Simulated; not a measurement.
# Timings for La36HO53: PBE, HSE06 and more

The system is a supercell of composition La36HO53 with a charge of −1 per cell. A run at the HSE06 level (90 atoms, 1×1×1 k mesh) needed 20 min, on 8 threads of an Arm Neoverse V2, building on an earlier run.

Cell: 90 atoms, edges of 11.822, 11.822 and 12.376 Å, angles of 90°, 90° and 120°, 16.64 Å³ per atom. Single points with forces, run with an electronic-structure code. Settings: spin-polarised; total moment held. Hardware for each run: 8 threads of an Arm Neoverse V2.

| Method | Basis | k mesh | Gap (eV) | Largest force (eV/Å) | Net moment (μB) | Wall time | Notes |
| --- | --- | --- | --- | --- | --- | --- | --- |
| PBE | PAW (an earlier set), 420 eV | 2×2×2 shifted | 0.27 | 0.136 | 2.00 | 7.3 min | started from an earlier run; also populations, field gradients and analysis of states |
| r²SCAN | PAW (an earlier set), 500 eV | 1×1×1 | 0.36 | 0.092 | 2.00 | 75 s |  |
| HSE06 | PAW (an earlier set), 420 eV | 1×1×1 | 0.72 | 0.356 | 2.00 | 20 min | started from an earlier run; also populations, field gradients and analysis of states |

No ratio to PBE is drawn for r²SCAN or HSE06, since the runs differ in settings.

The HSE06 run was launched with `dft run input.yaml --threads 8 --pin off --max-ram 19783MiB --backend cpu --events-out ev --progress --plain --runs-dir out`.

Each time is the wall time of a single run on a shared host, where other jobs can slow it. The program was a development build of December 2026, and later builds may differ in speed. With spin, its times can include a search for a lower state. Gaps lie between the cell's highest filled and lowest empty level on the k mesh. Results belong to these settings; their convergence is not shown here.
